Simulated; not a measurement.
# Timings for MgBr2: PBE and r²SCAN

The system is a crystal of composition MgBr2. A relaxation of cell and atoms at the r²SCAN+rVV10 level (3 atoms, 12×12×4 k mesh) finished in 67 s, on 2 threads of an Arm Neoverse V2.

Starting cell: 3 atoms, space group P-6m2, edges of 3.712, 3.712 and 7.961 Å, angles of 90°, 90° and 120°, 31.67 Å³ per atom. Relaxation of cell and atoms, computed with an electronic-structure code. Further output: fields on a grid. Settings: plane waves to 500 eV with PAW; a 12×12×4 k mesh; no spin polarisation. r²SCAN+rVV10 took 67 s on 2 threads of an Arm Neoverse V2. Result: relaxed volume 28.82 Å³/atom, gap 4.17 eV.

Another cell: 6 atoms, edges of 3.820, 3.820 and 12.764 Å, angles of 81.4°, 89.9° and 60°, 26.49 Å³ per atom. Single point with forces, stress, bands on a path, DOS, Bader charges, populations and fields on a grid, run with an electronic-structure code. Settings: plane waves to 420 eV with PAW; an 8×8×2 k mesh; no spin polarisation. PBE-D3(BJ) took 51 s on 1 thread of an AMD EPYC 9R45 (Zen 5). Result: gap 4.38 eV, pressure 0.0 GPa.

The r²SCAN+rVV10 run was launched with `dft run input.yaml --threads 2 --pin off --max-ram 2211MiB --backend cpu --events-out ev --progress --plain --runs-dir out`.

Times are wall-clock times, each measured once on a shared host, where other jobs can slow it. The program was a development build of December 2026, and later builds may differ in speed. Gaps are read on the k mesh, which can miss the band edges. The results hold for the settings shown, and need not be converged.
